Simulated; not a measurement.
Timings for NbSeF3: PBE, CCSD(T) and more

NbSeF3 has 5 atoms, and is taken here as neutral and with spin multiplicity 1. A run at the CCSD(T)/def2-TZVP level (181 basis functions) finished in 2.2 min, on 4 threads of an Arm Neoverse V2, building on an earlier run. Every run below took under five minutes.

Neighbour distances: Nb–Se 2.28 Å, Nb–F 1.85 Å. Single points, computed with an electronic-structure code. Settings: no search from other starts; core potential. Each one ran with 4 threads of an Arm Neoverse V2.

Method     Basis                      Energy (hartree)  Correlation energy (hartree)  HOMO–LUMO gap (eV)  Wall time  Notes
PBE-D4     def2-TZVP (181 functions)  −2757.87192       –                             3.26                1.9 s      started from an earlier run
revPBE-D4  def2-TZVP (181 functions)  −2758.23867       –                             3.27                1.8 s      started from an earlier run
B97M-V     def2-TZVP (181 functions)  −2757.93208       –                             3.60                7.0 s      started from an earlier run
r²SCAN-D4  def2-TZVP (181 functions)  −2758.38000       –                             3.56                3.8 s      started from an earlier run
HF         def2-TZVP (181 functions)  −2754.89420       –                             10.85               2.2 s      started from an earlier run
B3LYP-D4   def2-TZVP (181 functions)  −2758.52850       –                             4.67                2.8 s      started from an earlier run
LC-ωPBE    def2-TZVP (181 functions)  −2757.96495       –                             9.69                2.2 s      started from an earlier run
ωB97X-V    def2-TZVP (181 functions)  −2758.08964       –                             9.34                7.0 s      started from an earlier run
PBE-QIDH   def2-SVPD (144 functions)  −2756.69879       –                             –                   4.4 s      12 frozen orbitals
RPA@PBE    def2-TZVP (181 functions)  −2756.85467       −2.06325                      –                   3.9 s      12 frozen orbitals; started from an earlier run
CCSD(T)    def2-TZVP (181 functions)  −2756.35100       −1.45677                      –                   2.2 min    12 frozen orbitals; started from an earlier run

No ratio to PBE-D4/def2-TZVP is drawn for the higher levels, because of different settings or a start from an earlier run.

The CCSD(T)/def2-TZVP run was launched with:
    dft run in.yaml --threads 4 --pin off --events-out ev --progress --plain --max-ram 3916MiB

Each time is the wall time of a single run on a shared host, where other jobs can slow it. The program was a development build of December 2026, and later builds may differ in speed. The results hold for the settings shown, and need not be converged.
